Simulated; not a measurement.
CH2Al2ClF at 3 levels of theory: results, times and hardware

CH2Al2ClF (SMILES [F][Al]1[CH2][Al]1[Cl]) has 7 atoms, and is taken here as neutral and with spin multiplicity 1. A run at the CCSD(T)/def2-SVP level (92 basis functions) finished in 13 s, on 1 thread of an Intel Xeon at 2.5 GHz (Skylake/Cascade Lake). Every run below took under a minute.

Neighbour distances include: Al–Cl 2.13 Å, Al–Al 2.45 Å, Al–F 1.66 Å, Al–C 1.97 to 1.99 Å. Single points, computed with an electronic-structure code. Each run used 1 thread of an Intel Xeon at 2.5 GHz (Skylake/Cascade Lake).

Method   Basis                       Energy (hartree)  Correlation energy (hartree)  Wall time  Notes
MP2      def2-TZVPP (216 functions)  −1082.74436       −0.75046                      19 s       17 frozen orbitals
CCSD(T)  def2-SVP (92 functions)     −1082.11549       −0.62246                      13 s       17 frozen orbitals

No cost ratio is given, since the runs differ in settings.

Another geometry was used too. Neighbour distances include: Al–Cl 2.04 Å, Al–Al 2.48 Å, Al–F 1.67 Å, Al–C 2.05 Å. Single point, run with an electronic-structure code. Settings: def2-SVP (92 functions); no search from other starts. r²SCAN-D4 took 4.2 s on 1 thread of an Intel Xeon at 2.5 GHz (Skylake/Cascade Lake). Result: energy −1083.75472 hartree.

The CCSD(T)/def2-SVP run was launched with:
    dft run input.yaml --threads 1 --pin off --max-ram 2610MiB --events-out events.jsonl --progress --plain --runs-dir runs

Each time is the wall time of a single run on a shared host, where other jobs can slow it. The program was a development build of December 2026, and later builds may differ in speed. Unless noted, its times include a search for a lower state from other starts. Results belong to these settings; their convergence is not shown here.
